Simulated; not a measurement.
# Al4Sb3 at 3 levels of theory: results, times and hardware

Al4Sb3 has 7 atoms, and is taken here as neutral and with spin multiplicity 2. A run at the PBE0-D4/def2-TZVP level (298 basis functions) finished in 30 s, on 4 threads of an Arm Neoverse V2. Every run below took under a minute.

Neighbour distances: Al–Sb 2.66 to 2.73 Å, Al–Al 2.78 Å. Single points, run with an electronic-structure code. Settings: def2-TZVP (298 functions); unrestricted; no search from other starts; core potential. Each run used 4 threads of an Arm Neoverse V2.

| Method | Energy (hartree) | Wall time | Notes |
| --- | --- | --- | --- |
| PBE-D4 | −1690.15912 | 26 s | started from an earlier run |
| revPBE-D4 | −1690.64099 | 16 s | started from an earlier run |
| PBE0-D4 | −1690.26052 | 30 s |  |

No ratio to PBE-D4 is drawn for PBE0-D4, since the runs differ in settings. ⟨S²⟩ of the unrestricted determinant reaches 0.98, against 0.75 for a pure spin state.

The PBE0-D4 run was launched with `dft run in.yaml --threads 4 --pin off --events-out ev --progress --plain --max-ram 4787MiB`.

Each time is the wall time of a single run on a shared host, where other jobs can slow it. The times of the program are those of a development build of December 2026. Results belong to these settings; their convergence is not shown here.
